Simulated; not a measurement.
# The cost of calculations on LiHg4Zn2

The system is a crystal of composition LiHg4Zn2. A run at the r²SCAN level (7 atoms, 8×8×8 k mesh) needed 55 s, on 1 thread of an Intel Xeon Platinum 8488C (Sapphire Rapids).

Cell: 7 atoms, space group I4/mmm, edges of 5.806 Å, angles of 111.9°, 111.9° and 104.7°, 21.41 Å³ per atom. Single points with forces and stress, computed with an electronic-structure code. Settings: an 8×8×8 k mesh; no spin polarisation. Each run used 1 thread of an Intel Xeon Platinum 8488C (Sapphire Rapids).
- PBE (plane waves to 420 eV with PAW; also bands on a path, DOS, Bader charges, populations and fields on a grid): 2.6 min; no gap, pressure 0.0 GPa
- r²SCAN (plane waves to 500 eV with PAW): 55 s; no gap, pressure −2.2 GPa

No cost ratio is given, since the runs differ in settings.

The r²SCAN run was launched with `dft run input.yaml --threads 1 --pin off --max-ram 2560MiB --backend cpu --events-out ev --progress --plain --runs-dir out`.

Times are wall-clock times, each measured once on a shared host, where other jobs can slow it. The times of the program are those of a development build of December 2026. The results hold for the settings shown, and need not be converged.
